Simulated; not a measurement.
# What PBE and MP2 cost for C7H7NO5W

C7H7NO5W has 21 atoms, and is taken here as neutral and with spin multiplicity 3, which need not be its ground state. A run at the MP2/def2-SVP level (249 basis functions) needed 24 s, on 4 threads of an Arm Neoverse V1, building on an earlier run.

Neighbour distances include: W–N 2.56 Å, W–C 2.01 to 2.10 Å, C–O 1.16 to 1.17 Å, C–N 1.47 Å. Single points, run with an electronic-structure code. Settings: def2-SVP (249 functions); unrestricted; no search from other starts; core potential; started from an earlier run. Hardware for each run: 4 threads of an Arm Neoverse V1.
- PBE-D4: 12 s; energy −767.75625 hartree
- r²SCAN-D4: 26 s; energy −768.12577 hartree
- BHLYP-D4: 27 s; energy −767.90431 hartree
- PBE0-D4: 12 s; energy −767.66686 hartree
- r²SCANh-D4: 29 s; energy −768.04482 hartree
- MP2 (13 frozen orbitals): 24 s; energy −766.12973 hartree, correlation energy −2.37992 hartree

No ratio to PBE-D4 is drawn for the higher levels, because of a start from an earlier run.

The MP2 run was launched with `dft run in.yaml --threads 4 --pin off --events-out ev --progress --plain --max-ram 6963MiB`.

Times are wall-clock times, each measured once on a host shared with other jobs, which makes it rough. The program was a development build of December 2026, and later builds may differ in speed. The results hold for the settings shown, and need not be converged.
